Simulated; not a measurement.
How long does HSE06 take for AuC63?

The system is a supercell of composition AuC63 with a charge of +1 per cell. A run at the HSE06 level (64 atoms, 1×1×1 shifted k mesh) finished in 48 s, on 7 threads of an Arm Neoverse V2.

Starting cell: 64 atoms, edges of 7.108 Å, angles of 90°, 5.61 Å³ per atom. Relaxation of the atoms, computed with an electronic-structure code. Further output: populations. Settings: plane waves to 420 eV with PAW; a 1×1×1 shifted k mesh; no spin polarisation; symmetry off. PBEsol took 24 s on 7 threads of an Arm Neoverse V2. Result: gap 0.56 eV.

Cell: 64 atoms, edges of 7.108 Å, angles of 90°, 5.61 Å³ per atom. Its atoms' positions may differ from those above. Single point with forces, populations and analysis of states, computed with an electronic-structure code. Settings: plane waves to 420 eV with PAW; a 1×1×1 shifted k mesh; no spin polarisation; symmetry off. HSE06 took 48 s on 7 threads of an Arm Neoverse V2. Result: largest force 0.375 eV/Å.

At one k point in this cell, the results of HSE06 may be off.

The HSE06 run was launched with:
    dft run in.yaml --threads 7 --pin off --max-ram 13300MiB --runs-dir r --events-out ev --progress --plain

Times are wall-clock times, each measured once on a shared host, where other jobs can slow it. The program was a development build of December 2026, and later builds may differ in speed. Gaps lie between the cell's highest filled and lowest empty level on the k mesh. The 1×1×1 mesh is coarse, and a denser one would cost more. The results hold for the settings shown, and need not be converged.
